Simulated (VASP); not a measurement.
# Mn2CS2 at 2 levels of theory: results, times and hardware

The system is a crystal of composition Mn2CS2. A run at the r²SCAN level (5 atoms, 8×8×3 k mesh) took 17 min in VASP, with 1 MPI rank on an Intel Xeon.

Cell: 5 atoms, space group P-3m1, edges of 3.165, 3.165 and 8.275 Å, angles of 90°, 90° and 120°, 14.36 Å³ per atom. Single point with forces, stress and populations, run with VASP 6.6.1. Settings: plane waves to 660 eV with PAW (C, Mn_pv, S); an 8×8×3 k mesh; spin-polarised. r²SCAN took 17 min with 1 MPI rank on an Intel Xeon. Result: no gap, pressure −9.7 GPa, largest force 1.657 eV/Å, net moment 5.69 μB.

The forces show that the atoms are well away from equilibrium. The time of r²SCAN includes a first step with PBE, which took 4.1 min.

Another cell: 5 atoms, space group P-3m1, edges of 3.210, 3.210 and 8.393 Å, angles of 90°, 90° and 120°, 14.98 Å³ per atom. Single point with forces, stress and fields on a grid, computed with VASP 6.6.1. Settings: plane waves to 520 eV with PAW (C, Mn_pv, S); a 6×6×2 k mesh; no spin polarisation. RPBE took 29 s with 1 MPI rank on an Intel Xeon Platinum 8488C (Sapphire Rapids). Result: no gap, pressure −23.6 GPa, largest force 2.452 eV/Å.

The forces show that the atoms are well away from equilibrium.

Each step of the r²SCAN run was launched with `mpirun -np 1 vasp_std > vasp.out`.

Times are wall-clock times, each measured once on a host shared with other jobs, which makes it rough. The results hold for the settings shown, and need not be converged.
